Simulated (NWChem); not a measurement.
# C4H6: results and run times by method

C4H6 (SMILES C=C[C]C) has 10 atoms, and is taken here as neutral and with spin multiplicity 3, which need not be its ground state. A run at the MP2/6-311+G** level (124 basis functions) needed 4.4 min in NWChem, on 1 thread of an Intel Xeon Platinum 8259CL (Cascade Lake). Every run below took under five minutes.

Neighbour distances: C–C 1.35 to 1.45 Å, C–H 1.07 to 1.10 Å. Single points with forces, run with NWChem 7.3.0. Settings: unrestricted.

| Method | Basis | Energy (hartree) | Correlation energy (hartree) | Dipole (D) | Wall time | Hardware | Notes |
| --- | --- | --- | --- | --- | --- | --- | --- |
| HF | def2-SVP (86 functions) | −154.75920 | – | – | 9.9 s | 1 thread, AMD EPYC 9R45 (Zen 5) |  |
| B3LYP | 6-31G* | −155.89663 | – | – | 2.6 min | 1 thread, Intel Xeon Platinum 8259CL (Cascade Lake) |  |
| PBE0 | def2-SVP (86 functions) | −155.59286 | – | 1.05 | 47 s | 1 thread, AMD EPYC 9R45 (Zen 5) |  |
| TPSSh | 6-311+G** (124 functions) | −155.95795 | – | 1.10 | 59 s | 1 thread, Intel Xeon 6975P-C (Granite Rapids) |  |
| MP2 | 6-311+G** (124 functions) | −155.41662 | −0.50712 | – | 4.4 min | 1 thread, Intel Xeon Platinum 8259CL (Cascade Lake) | 4 frozen orbitals |

No ratio to HF/def2-SVP is drawn for the higher levels, since the runs differ in hardware or settings. ⟨S²⟩ of the unrestricted determinant reaches 2.23, against 2.00 for a pure spin state.

The MP2/6-311+G** run was launched with `nwchem c4h6.nw > c4h6.out`.

Times are wall-clock times, each measured once on a host shared with other jobs, which makes it rough. The results hold for the settings shown, and need not be converged.
